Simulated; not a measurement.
# What PBE and HSE06 cost for GaSi15C16H

The system is a supercell of composition GaSi15C16H with a charge of −1 per cell. A run at the HSE06 level (33 atoms, 1×1×1 shifted k mesh) needed 23 s, on one NVIDIA H100 GPU and 2 threads of an AMD EPYC 7R13 (Zen 3), building on an earlier run. Every run below took under a minute.

Cell: 33 atoms, edges of 7.586 Å, angles of 109.5°, 10.18 Å³ per atom. Single points with forces, run with an electronic-structure code. Settings: a 1×1×1 shifted k mesh; spin-polarised; total moment held. Each run used one NVIDIA H100 GPU and 2 threads of an AMD EPYC 7R13 (Zen 3).

| Method | Basis | Gap (eV) | Largest force (eV/Å) | Net moment (μB) | Wall time | Notes |
| --- | --- | --- | --- | --- | --- | --- |
| LDA | PAW (an earlier set), 420 eV | 0.17 | 0.140 | 1.00 | 4.2 s |  |
| PBE | PAW (an earlier set), 550 eV | 0.29 | 0.034 | 1.00 | 2.5 s |  |
| r²SCAN | PAW (an earlier set), 500 eV | 0.44 | 0.181 | 1.00 | 2.5 s |  |
| HSE06 | PAW (an earlier set), 420 eV | – | 0.247 | – | 23 s | started from an earlier run; also populations, field gradients and analysis of states |

No ratio to PBE is drawn for r²SCAN or HSE06, since the runs differ in settings. At one k point in this cell, the results of HSE06 may be off.

Each time is the wall time of a single run on a shared host, where other jobs can slow it. Other jobs may have used the GPU too. The times of the program are those of a development build of December 2026. With spin, its times can include a search for a lower state. Gaps lie between the cell's highest filled and lowest empty level on the k mesh. The 1×1×1 mesh is coarse, and a denser one would cost more. Results belong to these settings; their convergence is not shown here.
